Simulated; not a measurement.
# Timings for WH5Cl: r²SCAN and PBE0

WH5Cl has 7 atoms, and is taken here as neutral and with spin multiplicity 1. A geometry optimisation at the PBE0-D4/def2-mTZVP level (73 basis functions) finished in 60 s, on 1 thread of an Arm Neoverse V1.

Neighbour distances at the start: W–H 1.71 Å, Cl–H 1.34 Å. No bond of normal length joins WH4 and HCl, which come within 2.48 Å. Geometry optimisation, computed with an electronic-structure code. Settings: def2-mTZVP (73 functions); core potential. PBE0-D4 took 60 s on 1 thread of an Arm Neoverse V1. Result: energy −530.02114 hartree, dipole 3.15 D.

Neighbour distances at the start: W–H 1.70 Å, Cl–H 1.34 Å. No bond of normal length joins WH4 and HCl, which come within 2.52 Å. Geometry optimisation, computed with an electronic-structure code. Settings: def2-SVP (75 functions); core potential. r²SCAN-D4 took 44 s on 1 thread of an Intel Xeon 6975P-C (Granite Rapids). Result: energy −530.08044 hartree, dipole 1.42 D.

The PBE0-D4/def2-mTZVP run was launched with `dft run input.yaml --threads 1 --pin off --max-ram 2048MiB --backend cpu --events-out ev --progress --plain --runs-dir out`.

Each time is the wall time of a single run on a host shared with other jobs, which makes it rough. The program was a development build of December 2026, and later builds may differ in speed. Unless noted, its times include a search for a lower state from other starts. Results belong to these settings; their convergence is not shown here.
